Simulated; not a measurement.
What BLYP and CCSD(T) cost for C5H12N2S

C5H12N2S (SMILES CN(C)C(=S)N(C)C) has 20 atoms, and is taken here as neutral and with spin multiplicity 1. A run at the CCSD(T)/def2-TZVPP level (427 basis functions) took 33 s, on one NVIDIA H100 GPU and 2 threads of an AMD EPYC 7R13 (Zen 3).

Neighbour distances: C–S 1.66 Å, C–N 1.37 to 1.45 Å, C–H 1.09 to 1.10 Å. Single points, run with an electronic-structure code. Each run used one NVIDIA H100 GPU and 2 threads of an AMD EPYC 7R13 (Zen 3).

Method     Basis                       Energy (hartree)  Correlation energy (hartree)  HOMO–LUMO gap (eV)  Dipole (D)  Wall time  Notes
BLYP-D4    def2-TZVPP (427 functions)  −705.45946        –                             3.40                –           4.5 s
revPBE-D4  def2-TZVPP (427 functions)  −705.46077        –                             3.46                –           3.6 s
B97M-V     def2-TZVPP (427 functions)  −705.45550        –                             3.94                –           8.5 s
r²SCAN-D4  def2-TZVPP (427 functions)  −705.36521        –                             3.82                4.65        7.5 s      also forces
BHLYP-D4   def2-TZVPP (427 functions)  −705.39061        –                             7.61                –           4.8 s
HSE06-D4   def2-TZVPP (427 functions)  −705.05246        –                             4.75                –           4.0 s
PBE0-D4    def2-TZVPP (427 functions)  −705.07878        –                             5.53                –           4.1 s
PBE-QIDH   def2-TZVPP (427 functions)  −704.93455        –                             –                   –           6.0 s      12 frozen orbitals
MP2        def2-QZVPP (829 functions)  −704.43989        −1.55728                      –                   –           14 s       12 frozen orbitals
RPA@PBE    def2-TZVPP (427 functions)  −705.15309        −2.38530                      –                   –           5.5 s      12 frozen orbitals
CCSD(T)    def2-TZVPP (427 functions)  −704.44826        −1.59108                      –                   –           33 s       12 frozen orbitals

No ratio to BLYP-D4/def2-TZVPP is drawn for the higher levels, because of different settings or a GPU on a shared host. A busy host probably lengthened the run of BHLYP-D4/def2-TZVPP.

The CCSD(T)/def2-TZVPP run was launched with:
    dft run in.yaml --threads 2 --pin off --events-out ev --progress --plain --max-ram 22528MiB --backend cuda --devices 0, --max-vram 18GiB

Each time is the wall time of a single run on a host shared with other jobs, which makes it rough. Other jobs may have used the GPU too. The program was a development build of December 2026, and later builds may differ in speed. Unless noted, its times include a search for a lower state from other starts. The results hold for the settings shown, and need not be converged.
